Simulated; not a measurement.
# BaCa2F6 at 2 levels of theory: results, times and hardware

The system is a crystal of composition BaCa2F6. A relaxation of cell and atoms at the r²SCAN level (9 atoms, 6×6×6 k mesh) needed 86 s, on 2 threads of an Arm Neoverse V2. Every run below took under five minutes.

Starting cell: 9 atoms, space group Immm, edges of 4.024, 5.691 and 6.970 Å, angles of 114.1°, 106.8° and 90°, 15.36 Å³ per atom. Relaxation of cell and atoms, computed with an electronic-structure code. Settings: plane waves to 500 eV with PAW; a 6×6×6 k mesh; no spin polarisation. r²SCAN took 86 s on 2 threads of an Arm Neoverse V2. Result: relaxed volume 15.46 Å³/atom, gap 7.55 eV.

Starting cell: 9 atoms, space group Immm, edges of 4.070, 5.756 and 7.050 Å, angles of 114.1°, 106.8° and 90°, 15.90 Å³ per atom. Relaxation of cell and atoms, computed with an electronic-structure code. Settings: plane waves to 420 eV with PAW; a 6×6×6 k mesh; no spin polarisation. PBE took 16 s on 2 threads of an AMD EPYC 9R45 (Zen 5). Result: relaxed volume 15.99 Å³/atom, gap 6.80 eV.

The r²SCAN run was launched with `dft run input.yaml --threads 2 --pin off --max-ram 5120MiB --backend cpu --events-out ev --progress --plain --runs-dir out`.

Times are wall-clock times, each measured once on a host shared with other jobs, which makes it rough. The times of the program are those of a development build of December 2026. Gaps are read on the k mesh, which can miss the band edges. Results belong to these settings; their convergence is not shown here.
